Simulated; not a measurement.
# CH2B2: results and run times by method

CH2B2 has 5 atoms, and is taken here as neutral and with spin multiplicity 1. A run at the CCSD(T)/def2-TZVPP level (121 basis functions) took 14 s, on 2 threads of an Arm Neoverse V1. Every run below took under a minute.

Neighbour distances: B–C 1.33 Å, B–B 1.51 Å, C–H 1.07 Å, B–H 1.18 Å. Single points, computed with an electronic-structure code. Settings: def2-TZVPP (121 functions). Each one ran with 2 threads of an Arm Neoverse V1.

| Method | Energy (hartree) | Correlation energy (hartree) | HOMO–LUMO gap (eV) | Wall time | Notes |
| --- | --- | --- | --- | --- | --- |
| PBE-D4 | −88.73740 | – | – | 1.2 s |  |
| r²SCAN-D4 | −88.80761 | – | – | 2.0 s |  |
| B3LYP-D4 | −88.88638 | – | – | 1.9 s |  |
| PBE0-D4 | −88.73837 | – | 4.07 | 1.5 s |  |
| ωB97M-V | −88.81449 | – | – | 4.4 s |  |
| CCSD(T) | −88.64388 | −0.40301 | – | 14 s | 3 frozen orbitals |

No ratio to PBE-D4 is drawn for the higher levels, because of possibly different loads on the hosts.

The CCSD(T) run was launched with `dft run in.yaml --threads 2 --pin off --events-out ev --progress --plain --max-ram 4352MiB`.

Each time is the wall time of a single run on a host shared with other jobs, which makes it rough. The times of the program are those of a development build of December 2026. Unless noted, its times include a search for a lower state from other starts. Results belong to these settings; their convergence is not shown here.
